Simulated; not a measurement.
# Timings for Sr3O2: PBE, B3LYP and more

Sr3O2 has 5 atoms, and is taken here as neutral and with spin multiplicity 5, which need not be its ground state. A run at the B3LYP-D4/def2-TZVP level (161 basis functions) took 3.9 s, on 4 threads of an AMD EPYC 9R45 (Zen 5), building on an earlier run. Every run below took under a minute.

Neighbour distances: Sr–Sr 3.71 to 4.02 Å, Sr–O 2.21 to 2.36 Å. Single points, computed with an electronic-structure code. Settings: def2-TZVP (161 functions); unrestricted; no search from other starts; core potential; started from an earlier run. Each run used 4 threads of an AMD EPYC 9R45 (Zen 5).

| Method | Energy (hartree) | Wall time |
| --- | --- | --- |
| PBE-D4 | −242.56460 | 1.7 s |
| r²SCAN-D4 | −242.69044 | 7.0 s |
| B3LYP-D4 | −242.75804 | 3.9 s |
| PBE0-D4 | −242.53396 | 4.3 s |
| ωB97X-V | −242.60339 | 15 s |

No ratio to PBE-D4 is drawn for the higher levels, because of a start from an earlier run.

The B3LYP-D4 run was launched with `dft run in.yaml --threads 4 --pin off --events-out ev --progress --plain --max-ram 4787MiB`.

Each time is the wall time of a single run on a shared host, where other jobs can slow it. The program was a development build of December 2026, and later builds may differ in speed. The results hold for the settings shown, and need not be converged.
